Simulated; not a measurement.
# What PBEsol and r²SCAN cost for PdBi

The system is a crystal of composition PdBi. A run at the r²SCAN level (16 atoms, 6×4×6 k mesh) finished in 7.1 min, on 8 threads of an Intel Xeon at 2.5 GHz (Skylake/Cascade Lake). Every run below took under ten minutes.

Cell: 16 atoms, space group P2_1/c, edges of 5.588, 10.729 and 5.639 Å, angles of 90°, 100.2° and 90°, 20.80 Å³ per atom. Single points with forces, stress, bands on a path, DOS, populations and fields on a grid, run with an electronic-structure code. Settings: a 6×4×6 k mesh; no spin polarisation. Each one ran with 8 threads of an Intel Xeon at 2.5 GHz (Skylake/Cascade Lake).

| Method | Basis | Gap (eV) | Pressure (GPa) | Largest force (eV/Å) | Wall time |
| --- | --- | --- | --- | --- | --- |
| PBEsol | PAW, 420 eV | none | 0.0 | 0.004 | 4.0 min |
| r²SCAN | PAW, 500 eV | none | 3.1 | 0.086 | 7.1 min |

No cost ratio is given, since the runs differ in settings.

The r²SCAN run was launched with `dft run input.yaml --threads 8 --pin off --max-ram 22528MiB --backend cpu --events-out ev --progress --plain --runs-dir out`.

Times are wall-clock times, each measured once on a shared host, where other jobs can slow it. The program was a development build of December 2026, and later builds may differ in speed. Results belong to these settings; their convergence is not shown here.
